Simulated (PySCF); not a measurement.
# The cost of calculations on C5H8OSe

C5H8OSe (SMILES O=C1CCC([SeH])C1) has 15 atoms, and is taken here as neutral and with spin multiplicity 1. A run at the B3LYP/def2-SVP level (156 basis functions) took 10 s in PySCF, on 1 thread of an Arm Neoverse V1.

Neighbour distances include: C–Se 2.01 Å, C–O 1.20 Å, C–C 1.51 to 1.53 Å, Se–H 1.45 Å. Single points, computed with PySCF 2.14.0 (with in-house routines). Settings: density fitting. Each one ran with 1 thread of an Arm Neoverse V1.

| Method | Basis | Energy (hartree) | HOMO–LUMO gap (eV) | Dipole (D) | Wall time | Notes |
| --- | --- | --- | --- | --- | --- | --- |
| OLYP | 6-311G** (200 functions) | −2672.73802 | 3.84 | 3.43 | 13 s | continuum solvent, methanol |
| B3LYP | def2-SVP (156 functions) | −2671.66840 | 5.57 | 3.36 | 10 s | continuum solvent, dichloromethane |

No ratio is drawn from the two times, since the runs differ in settings.

Times are wall-clock times, each measured once on a shared host, where other jobs can slow it. The results hold for the settings shown, and need not be converged.
